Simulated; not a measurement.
# SnSiS2: results and run times by method

SnSiS2 (SMILES [Si]1#[Sn][S]S1) has 4 atoms, and is taken here as neutral and with spin multiplicity 1. A run at the r²SCAN-D4/def2-SVP level (80 basis functions) took 1.7 s, on 2 threads of an Arm Neoverse V1.

Neighbour distances: Sn–S 2.48 Å, Sn–Si 2.72 Å, S–S 2.09 Å, Si–S 2.22 Å. Single points, computed with an electronic-structure code. Each run used 2 threads of an Arm Neoverse V1.

| Method | Basis | Energy (hartree) | Wall time | Notes |
| --- | --- | --- | --- | --- |
| r²SCAN-D4 | def2-SVP (80 functions) | −1299.83903 | 1.7 s | no search from other starts; core potential |
| HF | STO-3G (54 functions) | −7035.21814 | 0.64 s |  |

No ratio is drawn from the two times, since the runs differ in settings.

The r²SCAN-D4/def2-SVP run was launched with `dft run input.yaml --threads 2 --pin off --max-ram 4350MiB --events-out events.jsonl --progress --plain --runs-dir runs`.

Times are wall-clock times, each measured once on a shared host, where other jobs can slow it. The program was a development build of December 2026, and later builds may differ in speed. Unless noted, its times include a search for a lower state from other starts. Results belong to these settings; their convergence is not shown here.
